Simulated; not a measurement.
How long does CCSD(T) take for C2H5FMg?

C2H5FMg (SMILES C[CH2][Mg][F]) has 9 atoms, and is taken here as neutral and with spin multiplicity 3, which need not be its ground state. A run at the CCSD(T)/cc-pVDZ level (85 basis functions) needed 2.1 min, on 1 thread of an Arm Neoverse V2. Every run below took under five minutes.

Neighbour distances: Mg–F 1.76 Å, Mg–C 2.09 Å, C–C 1.53 Å, C–H 1.09 to 1.10 Å. Single points, run with an electronic-structure code. Settings: cc-pVDZ (85 functions); unrestricted. Hardware for each run: 1 thread of an Arm Neoverse V2.

Method   Energy (hartree)  Correlation energy (hartree)  Wall time  Notes
BLYP     −378.99046        –                             14 s
PBE      −378.71198        –                             15 s
r²SCAN   −378.93233        –                             27 s
HF       −377.61767        –                             6.3 s
B3LYP    −379.06859        –                             19 s
PBE0     −378.74506        –                             18 s
ωB97M-V  −378.94281        –                             2.9 min
MP2      −378.10974        −0.49207                      10 s       4 frozen orbitals
CCSD(T)  −378.16047        −0.54280                      2.1 min    4 frozen orbitals

No ratio to PBE is drawn for the higher levels, because of different settings or searches for a lower state. MP2 gives 91 % of the correlation energy of CCSD(T).

The CCSD(T) run was launched with:
    dft run input.yaml --threads 1 --pin off --max-ram 2610MiB --events-out events.jsonl --progress --plain --runs-dir runs

Each time is the wall time of a single run on a shared host, where other jobs can slow it. The program was a development build of December 2026, and later builds may differ in speed. Unless noted, its times include a search for a lower state from other starts. The results hold for the settings shown, and need not be converged.
